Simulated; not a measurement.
CH4Al2O2 at 11 levels of theory: results, times and hardware

CH4Al2O2 (SMILES O[CH]1[AlH][Al]1[OH]) has 9 atoms, and is taken here as neutral and with spin multiplicity 1. A run at the CCSD(T)/def2-TZVPP level (233 basis functions) took 2.1 min, on 2 threads of an Arm Neoverse V2. Every run below took under five minutes.

Neighbour distances include: Al–Al 2.44 Å, Al–O 1.70 Å, Al–C 1.96 to 1.98 Å, C–O 1.38 Å. Single points, computed with an electronic-structure code. Each one ran with 2 threads of an Arm Neoverse V2.

Method     Basis                       Energy (hartree)  Correlation energy (hartree)  HOMO–LUMO gap (eV)  Dipole (D)  Wall time  Notes
LDA        def2-TZVPP (233 functions)  −672.36799        –                             2.73                –           1.7 s
BLYP-D4    def2-TZVPP (233 functions)  −675.88449        –                             2.82                –           2.8 s
B97M-V     def2-TZVPP (233 functions)  −675.74280        –                             3.12                –           13 s
r²SCAN-D4  def2-TZVPP (233 functions)  −675.75399        –                             3.19                1.62        7.0 s      also forces
BHLYP-D4   def2-TZVPP (233 functions)  −675.80618        –                             6.11                –           4.1 s
HSE06-D4   def2-TZVPP (233 functions)  −675.45097        –                             3.72                –           4.4 s
PBE0-D4    def2-TZVPP (233 functions)  −675.47197        –                             4.47                –           4.0 s
B2PLYP     def2-TZVPP (233 functions)  −675.53540        –                             –                   –           7.5 s      13 frozen orbitals
MP2        def2-QZVPP (431 functions)  −674.70900        −0.86184                      –                   –           25 s       13 frozen orbitals
RPA@PBE    def2-TZVPP (233 functions)  −675.04737        −1.28909                      –                   –           9.0 s      13 frozen orbitals
CCSD(T)    def2-TZVPP (233 functions)  −674.68460        −0.86034                      –                   –           2.1 min    13 frozen orbitals

On like hardware and at like settings, B2PLYP/def2-TZVPP took about 4.4 times as long as LDA/def2-TZVPP, RPA@PBE/def2-TZVPP about 5.3 times and CCSD(T)/def2-TZVPP about 74 times. No ratio to LDA/def2-TZVPP is drawn for r²SCAN-D4/def2-TZVPP or MP2/def2-QZVPP, since the runs differ in settings.

The CCSD(T)/def2-TZVPP run was launched with:
    dft run in.yaml --threads 2 --pin off --events-out ev --progress --plain --max-ram 4352MiB

Each time is the wall time of a single run on a shared host, where other jobs can slow it. The times of the program are those of a development build of December 2026. Unless noted, its times include a search for a lower state from other starts. The results hold for the settings shown, and need not be converged.
